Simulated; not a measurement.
What PBE and PBE0 cost for C20H18S4

C20H18S4 has 42 atoms, and is taken here with a charge of +1 and with spin multiplicity 2. A run at the PBE0-D4/def2-TZVP level (876 basis functions) took 9.5 s, on one NVIDIA H100 GPU and 2 threads of an AMD EPYC 7R13 (Zen 3). Every run below took under ten seconds.

Neighbour distances: C–S 1.72 to 1.75 Å, C–C 1.37 to 1.50 Å, C–H 1.09 to 1.10 Å. Single points, computed with an electronic-structure code. Settings: def2-TZVP (876 functions); unrestricted; no search from other starts; density fitting. Each run used one NVIDIA H100 GPU and 2 threads of an AMD EPYC 7R13 (Zen 3).

Method     Energy (hartree)  Wall time  Notes
PBE-D4     −2364.24435       6.5 s      started from an earlier run
revPBE-D4  −2365.53898       6.5 s      started from an earlier run
PBE0-D4    −2364.42150       9.5 s

No ratio to PBE-D4 is drawn for PBE0-D4, since the runs differ in settings.

The PBE0-D4 run was launched with:
    dft run in.yaml --threads 2 --pin off --events-out ev --progress --plain --max-ram 20480MiB --backend cuda --devices 0, --max-vram 18GiB

Each time is the wall time of a single run on a host shared with other jobs, which makes it rough. Other jobs may have used the GPU too. The program was a development build of December 2026, and later builds may differ in speed. The results hold for the settings shown, and need not be converged.
